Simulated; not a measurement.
# GeNH4: results and run times by method

GeNH4 has 6 atoms, and is taken here as neutral and with spin multiplicity 2. A run at the CCSDT(Q)/cc-pVDZ level (61 basis functions) needed 94 s, on 1 thread of an Arm Neoverse N1. Every run below took under five minutes.

Neighbour distances: Ge–N 1.84 Å, Ge–H 1.55 Å, N–H 1.01 Å. Single points, run with an electronic-structure code. Settings: cc-pVDZ (61 functions). Hardware for each run: 1 thread of an Arm Neoverse N1.

| Method | Energy (hartree) | Correlation energy (hartree) | Wall time | Notes |
| --- | --- | --- | --- | --- |
| PBE | −2133.70013 | – | 3.0 s | unrestricted |
| revPBE | −2133.91351 | – | 3.0 s | unrestricted |
| r²SCAN | −2134.04757 | – | 8.0 s | unrestricted |
| HF | −2132.08373 | – | 1.6 s | unrestricted |
| B3LYP | −2134.13894 | – | 4.4 s | unrestricted |
| PBE0 | −2133.76180 | – | 4.3 s | unrestricted |
| ωB97M-V | −2133.93867 | – | 19 s | unrestricted |
| B2PLYP | −2133.60832 | – | 4.5 s | 15 frozen orbitals; unrestricted |
| MP2 | −2132.34432 | −0.26270 | 2.6 s | 15 frozen orbitals; restricted open-shell; no search from other starts |
| RPA@PBE | −2132.51356 | −0.46287 | 5.5 s | 15 frozen orbitals; unrestricted |
| CCSD(T) | −2132.38181 | −0.29808 | 4.3 s | 15 frozen orbitals; unrestricted |
| CCSDT(Q) | −2132.38321 | −0.29948 | 94 s | 15 frozen orbitals; unrestricted |

No ratio to PBE is drawn for the higher levels, because of different settings or searches for a lower state. CCSDT(Q) lies 1.40 millihartree below CCSD(T).

The CCSDT(Q) run was launched with `dft run in.yaml --threads 1 --pin off --events-out ev --progress --plain --max-ram 2393MiB`.

Each time is the wall time of a single run on a host shared with other jobs, which makes it rough. The program was a development build of December 2026, and later builds may differ in speed. Unless noted, its times include a search for a lower state from other starts. The results hold for the settings shown, and need not be converged.
